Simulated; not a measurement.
# BeIn11P12: results and run times by method

The system is a supercell of composition BeIn11P12 with a charge of −1 per cell. A run at the HSE06 level (24 atoms, 1×1×1 shifted k mesh) needed 9.7 s, on one NVIDIA H100 GPU and 4 threads of an AMD EPYC 7R13 (Zen 3).

Cell: 24 atoms, edges of 8.313, 8.313 and 12.469 Å, angles of 60°, 25.39 Å³ per atom. Single points with forces, populations and analysis of states, computed with an electronic-structure code. Settings: a 1×1×1 shifted k mesh; no spin polarisation; symmetry off.
- r²SCAN (plane waves to 500 eV with PAW): 16 s on 4 threads of an AMD EPYC 7R13 (Zen 3); gap 2.22 eV, largest force 0.113 eV/Å
- HSE06 (plane waves to 420 eV with PAW): 9.7 s on one NVIDIA H100 GPU and 4 threads of an AMD EPYC 7R13 (Zen 3); largest force 0.156 eV/Å

No ratio is drawn from the two times, since the runs differ in hardware and settings. At one k point in this cell, the results of HSE06 may be off.

The HSE06 run was launched with `dft run in.yaml --threads 4 --pin off --max-ram 42750MiB --runs-dir r --events-out ev --progress --plain --backend cuda --devices 0, --max-vram 37GiB`.

Times are wall-clock times, each measured once on a shared host, where other jobs can slow it. Other jobs may have used the GPU too. The program was a development build of December 2026, and later builds may differ in speed. Gaps lie between the cell's highest filled and lowest empty level on the k mesh. The 1×1×1 mesh is coarse, and a denser one would cost more. Results belong to these settings; their convergence is not shown here.
